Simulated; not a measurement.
# What HF and r²SCAN cost for C5H4ClNS

C5H4ClNS (SMILES C=Cc1sncc1Cl) has 12 atoms, and is taken here as neutral and with spin multiplicity 1. A run at the r²SCAN-D4/def2-SVP level (140 basis functions) took 2.0 s, on 4 threads of an Arm Neoverse V1. Every run below took under ten seconds.

Neighbour distances include: C–Cl 1.72 Å, N–S 1.63 Å, C–S 1.73 Å, C–N 1.31 Å. Single points, computed with an electronic-structure code. Each one ran with 4 threads of an Arm Neoverse V1.

| Method | Basis | Energy (hartree) | Wall time | Notes |
| --- | --- | --- | --- | --- |
| r²SCAN-D4 | def2-SVP (140 functions) | −1105.39694 | 2.0 s | no search from other starts |
| HF | STO-3G (52 functions) | −1090.77857 | 0.24 s |  |

No cost ratio is given, since the runs differ in settings.

The r²SCAN-D4/def2-SVP run was launched with `dft run input.yaml --threads 4 --pin off --max-ram 7830MiB --events-out events.jsonl --progress --plain --runs-dir runs`.

Times are wall-clock times, each measured once on a host shared with other jobs, which makes it rough. The times of the program are those of a development build of December 2026. Unless noted, its times include a search for a lower state from other starts. Results belong to these settings; their convergence is not shown here.
